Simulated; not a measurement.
SiO2: results and run times by method

The system is a crystal of composition SiO2. A run at the HSE06 level (3 atoms, 6×6×4 k mesh) took 68 s, on 1 thread of an Intel Xeon 6975P-C (Granite Rapids).

Cell: 3 atoms, space group P-3m1, edges of 2.686, 2.686 and 4.599 Å, angles of 90°, 90° and 120°, 9.58 Å³ per atom. Single points, computed with an electronic-structure code. Settings: no spin polarisation. Hardware for each run: 1 thread of an Intel Xeon 6975P-C (Granite Rapids).

Method      Basis        k mesh   Gap (eV)  Pressure (GPa)  Largest force (eV/Å)  Wall time  Notes
PBE-D3(BJ)  PAW, 420 eV  12×12×6  6.15      0.0             0.000                 20 s       also forces, stress, bands on a path, DOS, Bader charges, populations and fields on a grid
r²SCAN      PAW, 500 eV  12×12×6  7.00      –               –                     2.3 s      started from an earlier run; also analysis of states
HSE06       PAW, 420 eV  6×6×4    8.13      −6.2            0.722                 68 s       also forces, stress, bands on a path, DOS, populations and fields on a grid

No ratio to PBE-D3(BJ) is drawn for r²SCAN or HSE06, since the runs differ in settings.

Starting cell: 3 atoms, space group P-3m1, edges of 2.679, 2.679 and 5.390 Å, angles of 90°, 90° and 120°, 11.16 Å³ per atom. Relaxation of cell and atoms, run with an electronic-structure code. Settings: plane waves to 500 eV with PAW; a 12×12×4 k mesh; no spin polarisation. r²SCAN+rVV10 took 27 s on 2 threads of an Arm Neoverse V1. Result: relaxed volume 9.35 Å³/atom, gap 7.22 eV.

The HSE06 run was launched with:
    dft run input.yaml --threads 1 --pin off --max-ram 2560MiB --backend cpu --events-out ev --progress --plain --runs-dir out

Times are wall-clock times, each measured once on a shared host, where other jobs can slow it. The program was a development build of December 2026, and later builds may differ in speed. Gaps are read on the k mesh, which can miss the band edges. The results hold for the settings shown, and need not be converged.
